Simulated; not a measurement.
As4O6: results and run times by method

As4O6 has 10 atoms, and is taken here with a charge of +1 and with spin multiplicity 2. A run at the MP2/def2-SVP level (212 basis functions) finished in 13 s, on 4 threads of an Intel Xeon Platinum 8488C (Sapphire Rapids), building on an earlier run. Every run below took under a minute.

Neighbour distances: As–O 1.74 to 1.88 Å. Single points, computed with an electronic-structure code. Settings: unrestricted; no search from other starts. Each one ran with 4 threads of an Intel Xeon Platinum 8488C (Sapphire Rapids).

Method     Basis                     Energy (hartree)  Correlation energy (hartree)  Wall time  Notes
PBE-D4     def2-SVP (212 functions)  −9391.50618       –                             4.4 s      started from an earlier run
r²SCAN-D4  def2-SVP (212 functions)  −9393.02513       –                             11 s       started from an earlier run
HF         6-31G (162 functions)     −9384.24432       –                             4.6 s
B3LYP-D4   6-31G (162 functions)     −9393.29398       –                             8.0 s
PBE0-D4    def2-SVP (212 functions)  −9391.70297       –                             14 s       started from an earlier run
PBE-QIDH   def2-SVP (212 functions)  −9390.14999       –                             16 s       42 frozen orbitals; started from an earlier run
MP2        def2-SVP (212 functions)  −9386.30228       −1.97042                      13 s       42 frozen orbitals; started from an earlier run

With matching settings and hardware, B3LYP-D4/6-31G took about 1.8 times as long as HF/6-31G. No ratio to HF/6-31G is drawn for PBE0-D4/def2-SVP, PBE-QIDH/def2-SVP or MP2/def2-SVP, since the runs differ in settings.

The MP2/def2-SVP run was launched with:
    dft run in.yaml --threads 4 --pin off --events-out ev --progress --plain --max-ram 6963MiB

Times are wall-clock times, each measured once on a host shared with other jobs, which makes it rough. The times of the program are those of a development build of December 2026. Results belong to these settings; their convergence is not shown here.
